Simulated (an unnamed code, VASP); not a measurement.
# Ga2S3: results and run times by method

The system is a crystal of composition Ga2S3. A relaxation of cell and atoms at the r²SCAN+rVV10 level (10 atoms, 6×6×6 k mesh) took 3.9 min in the unnamed code, on 4 threads of an Arm Neoverse V1.

Starting cell: 10 atoms, space group Fmmm, edges of 6.711, 8.423 and 6.614 Å, angles of 51.3°, 78.4° and 50.3°, 21.18 Å³ per atom. Relaxation of cell and atoms, computed with the unnamed code. Settings: plane waves to 500 eV with PAW; a 6×6×6 k mesh; no spin polarisation. r²SCAN+rVV10 took 3.9 min on 4 threads of an Arm Neoverse V1. Result: relaxed volume 21.27 Å³/atom, no gap.

The cell is the same as at the start above. Single point with forces, stress and fields on a grid, run with VASP 6.6.1. Settings: plane waves to 500 eV with PAW (Ga_d, S); a 4×4×4 k mesh; no spin polarisation; PBEsol with 1 MPI rank on an AMD EPYC (Zen 5). Result: no gap, pressure −0.1 GPa, largest force 0.042 eV/Å.

The r²SCAN+rVV10 run was launched with `dft run input.yaml --threads 4 --pin off --max-ram 4608MiB --backend cpu --events-out ev --progress --plain --runs-dir out`.

Each time is the wall time of a single run on a host shared with other jobs, which makes it rough. The times of the unnamed code are those of a development build of December 2026. Results belong to these settings; their convergence is not shown here.
